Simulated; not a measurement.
# The cost of calculations on B6O

The system is a crystal of composition B6O. A relaxation of cell and atoms at the r²SCAN level (14 atoms, 6×6×6 k mesh) finished in 50 s, on 1 thread of an Arm Neoverse V2. Every run below took under a minute.

Starting cell: 14 atoms, space group R-3m, edges of 5.136 Å, angles of 63.1°, 7.32 Å³ per atom. Relaxations of cell and atoms, run with an electronic-structure code. Settings: a 6×6×6 k mesh; no spin polarisation.

| Method | Basis | Relaxed volume (Å³/atom) | Gap (eV) | Wall time | Hardware |
| --- | --- | --- | --- | --- | --- |
| PBE | PAW, 420 eV | 7.38 | 1.87 | 33 s | 1 thread, Intel Xeon Platinum 8375C (Ice Lake) |
| r²SCAN | PAW, 500 eV | 7.31 | 2.13 | 50 s | 1 thread, Arm Neoverse V2 |

No ratio is drawn from the two times, since the runs differ in hardware and settings.

The r²SCAN run was launched with `dft run input.yaml --threads 1 --pin off --max-ram 2560MiB --backend cpu --events-out ev --progress --plain --runs-dir out`.

Times are wall-clock times, each measured once on a host shared with other jobs, which makes it rough. The program was a development build of December 2026, and later builds may differ in speed. Gaps are read on the k mesh, which can miss the band edges. The results hold for the settings shown, and need not be converged.
